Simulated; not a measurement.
The cost of calculations on C4H7NO2Si

C4H7NO2Si (SMILES COc1nc([SiH3])co1) has 15 atoms, and is taken here as neutral and with spin multiplicity 1. A run at the CCSD(T)/def2-SVP level (151 basis functions) finished in 1.7 min, on 2 threads of an Intel Xeon at 2.5 GHz (Skylake/Cascade Lake). Every run below took under five minutes.

Neighbour distances include: Si–C 1.87 Å, C–O 1.31 to 1.42 Å, C–N 1.29 to 1.40 Å, C–C 1.36 Å. Single points, run with an electronic-structure code. Each run used 2 threads of an Intel Xeon at 2.5 GHz (Skylake/Cascade Lake).

Method   Basis                       Energy (hartree)  Correlation energy (hartree)  Wall time  Notes
MP2      def2-TZVPP (357 functions)  −650.20017        −1.41892                      37 s       12 frozen orbitals
CCSD(T)  def2-SVP (151 functions)    −649.50075        −1.24014                      1.7 min    12 frozen orbitals

No ratio is drawn from the two times, since the runs differ in settings.

Another geometry was used too. Neighbour distances include: Si–C 1.87 Å, C–O 1.32 to 1.42 Å, C–N 1.29 to 1.38 Å, C–C 1.35 Å. Single point, run with an electronic-structure code. Settings: def2-SVP (151 functions); no search from other starts. r²SCAN-D4 took 5.1 s on 2 threads of an Intel Xeon at 2.5 GHz (Skylake/Cascade Lake). Result: energy −650.71361 hartree, HOMO–LUMO gap 5.06 eV.

The CCSD(T)/def2-SVP run was launched with:
    dft run input.yaml --threads 2 --pin off --max-ram 5220MiB --events-out events.jsonl --progress --plain --runs-dir runs

Times are wall-clock times, each measured once on a host shared with other jobs, which makes it rough. The times of the program are those of a development build of December 2026. Unless noted, its times include a search for a lower state from other starts. The results hold for the settings shown, and need not be converged.
